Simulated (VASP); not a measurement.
# What PBE and r²SCAN cost for SmPd3

The system is a periodic cell of composition SmPd3. A run at the r²SCAN level (4 atoms, 2×2×2 shifted k mesh) finished in 10 min in VASP, with 1 MPI rank on an Intel Xeon Platinum 8375C (Ice Lake).

Cell: 4 atoms, space group P1, edges of 3.960, 3.906 and 3.914 Å, angles of 91.1°, 91.5° and 92.8°, 15.11 Å³ per atom. Single points with forces, stress, populations and fields on a grid, run with VASP 6.6.1. Settings: a 2×2×2 shifted k mesh; spin-polarised.
- PBE (plane waves to 600 eV with PAW (Pd, Sm)): 50 s with 1 MPI rank on an Intel Xeon; pressure 41.1 GPa, largest force 2.181 eV/Å, net moment 5.72 μB
- r²SCAN (plane waves to 800 eV with PAW (Pd, Sm)): 10 min with 1 MPI rank on an Intel Xeon Platinum 8375C (Ice Lake); pressure 39.5 GPa, largest force 2.200 eV/Å, net moment 5.86 μB

No ratio is drawn from the two times, since the runs differ in hardware and settings. The forces show that the atoms are well away from equilibrium. The time of r²SCAN includes a first step with PBE, which took 77 s.

Each step of the r²SCAN run was launched with `mpirun -np 1 vasp_std > vasp.out`.

Times are wall-clock times, each measured once on a host shared with other jobs, which makes it rough. The 2×2×2 mesh is coarse, and a denser one would cost more. Some runs may not have reached the lowest state. The results hold for the settings shown, and need not be converged.
